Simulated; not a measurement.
# NaSiH3SO at 2 levels of theory: results, times and hardware

NaSiH3SO has 7 atoms, and is taken here as neutral and with spin multiplicity 3, which need not be its ground state. A run at the PBE0/def2-TZVPD level (191 basis functions) needed 29 s, on 2 threads of an Arm Neoverse V1.

Neighbour distances include: Si–S 2.05 Å, Na–S 2.58 Å, Na–Si 2.98 Å, Si–O 1.75 Å. Single point, computed with an electronic-structure code. Settings: def2-TZVPD (191 functions); unrestricted. PBE0 took 29 s on 2 threads of an Arm Neoverse V1. Result: energy −926.60931 hartree.

Another geometry was used too. Neighbour distances include: Si–S 2.06 Å, Na–S 2.55 Å, Na–Si 3.13 Å, Si–O 1.68 Å. Single point, run with an electronic-structure code. Settings: def2-SVP (80 functions); unrestricted; no search from other starts. r²SCAN-D4 took 3.3 s on 2 threads of an Arm Neoverse V1. Result: energy −926.54206 hartree.

The PBE0/def2-TZVPD run was launched with `dft run input.yaml --threads 2 --pin off --max-ram 4350MiB --events-out events.jsonl --progress --plain --runs-dir runs`.

Each time is the wall time of a single run on a shared host, where other jobs can slow it. The program was a development build of December 2026, and later builds may differ in speed. Unless noted, its times include a search for a lower state from other starts. The results hold for the settings shown, and need not be converged.
